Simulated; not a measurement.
Zr5AlSn3: results and run times by method

The system is a crystal of composition Zr5AlSn3. A relaxation of cell and atoms at the r²SCAN level (18 atoms, 5×5×6 k mesh) needed 98 s, on 6 threads of an Intel Xeon Platinum 8488C (Sapphire Rapids).

Starting cell: 18 atoms, space group P6_3/mcm, edges of 8.655, 8.655 and 5.871 Å, angles of 90°, 90° and 120°, 21.16 Å³ per atom. Relaxation of cell and atoms, run with an electronic-structure code. Settings: plane waves to 500 eV with PAW (an earlier set); a 5×5×6 k mesh; no spin polarisation. r²SCAN took 98 s on 6 threads of an Intel Xeon Platinum 8488C (Sapphire Rapids). Result: relaxed volume 21.54 Å³/atom, no gap.

The starting cell is the same as at the start above. Relaxation of the atoms, run with an electronic-structure code. Further output: populations, fields on a grid and field gradients. Settings: plane waves to 420 eV with PAW; a 5×5×6 k mesh; no spin polarisation. PBE took 5.8 min on 1 thread of an Arm Neoverse V1. Result: no gap.

The r²SCAN run was launched with:
    dft run input.yaml --threads 6 --pin off --max-ram 14336MiB --backend cpu --events-out ev --progress --plain --runs-dir out

Times are wall-clock times, each measured once on a shared host, where other jobs can slow it. The times of the program are those of a development build of December 2026. The results hold for the settings shown, and need not be converged.
